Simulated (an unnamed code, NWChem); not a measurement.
# How long does CCSD(T) take for SiH5Cl?

SiH5Cl has 7 atoms, and is taken here as neutral and with spin multiplicity 1. A run at the CCSD(T)/aug-cc-pVDZ level (99 basis functions) took 2.4 min in NWChem, on 1 thread of an Intel Xeon 6975P-C (Granite Rapids).

Neighbour distances at the start: Si–Cl 2.12 Å, Si–H 1.49 Å, H–H 0.72 Å. No bond of normal length joins SiH3Cl and H2, which come within 2.52 Å. Geometry optimisation, computed with the unnamed code. Settings: def2-SVP (61 functions), B3LYP. Result: energy −752.50356 hartree, dipole 1.47 D.

Another geometry was used too. Neighbour distances: Si–Cl 2.05 Å, Si–H 1.48 Å, H–H 0.75 Å. No bond of normal length joins H2 and SiH3Cl, which come within 2.52 Å. Single point, run with NWChem 7.3.0. Settings: aug-cc-pVDZ (99 functions). CCSD(T) (10 frozen orbitals) took 2.4 min on 1 thread of an Intel Xeon 6975P-C (Granite Rapids). Result: energy −751.68328 hartree, correlation energy −0.33822 hartree.

Neighbour distances at the start: Si–Cl 2.11 Å, Si–H 1.48 Å, H–H 0.71 Å. No bond of normal length joins SiH3Cl and H2, which come within 1.87 Å. Geometry optimisation, run with the unnamed code. Settings: 6-31G* (48 functions), r²SCAN-D4. Result: energy −752.60100 hartree, dipole 1.75 D.

The CCSD(T)/aug-cc-pVDZ run was launched with `nwchem clh5si.nw > clh5si.out`.

Times are wall-clock times, each measured once on a shared host, where other jobs can slow it. The unnamed code was a development build of December 2026. Results belong to these settings; their convergence is not shown here.
